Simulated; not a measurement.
# What PBE and PBE0 cost for AlH2SCl3

AlH2SCl3 has 7 atoms, and is taken here as neutral and with spin multiplicity 3, which need not be its ground state. A run at the PBE0-D4/def2-TZVP level (197 basis functions) finished in 2.9 s, on 4 threads of an AMD EPYC 9R45 (Zen 5). Every run below took under ten seconds.

Neighbour distances: Al–Cl 2.10 to 2.11 Å, Al–S 2.49 Å, S–H 1.35 Å. Single points, computed with an electronic-structure code. Settings: def2-TZVP (197 functions); unrestricted; no search from other starts. Hardware for each run: 4 threads of an AMD EPYC 9R45 (Zen 5).
- PBE-D4 (started from an earlier run): 1.6 s; energy −2021.63974 hartree
- r²SCAN-D4 (started from an earlier run): 3.1 s; energy −2022.36501 hartree
- PBE0-D4: 2.9 s; energy −2021.79672 hartree

No ratio to PBE-D4 is drawn for r²SCAN-D4 or PBE0-D4, because of different settings or a start from an earlier run.

The PBE0-D4 run was launched with `dft run in.yaml --threads 4 --pin off --events-out ev --progress --plain --max-ram 3916MiB`.

Times are wall-clock times, each measured once on a host shared with other jobs, which makes it rough. The times of the program are those of a development build of December 2026. The results hold for the settings shown, and need not be converged.
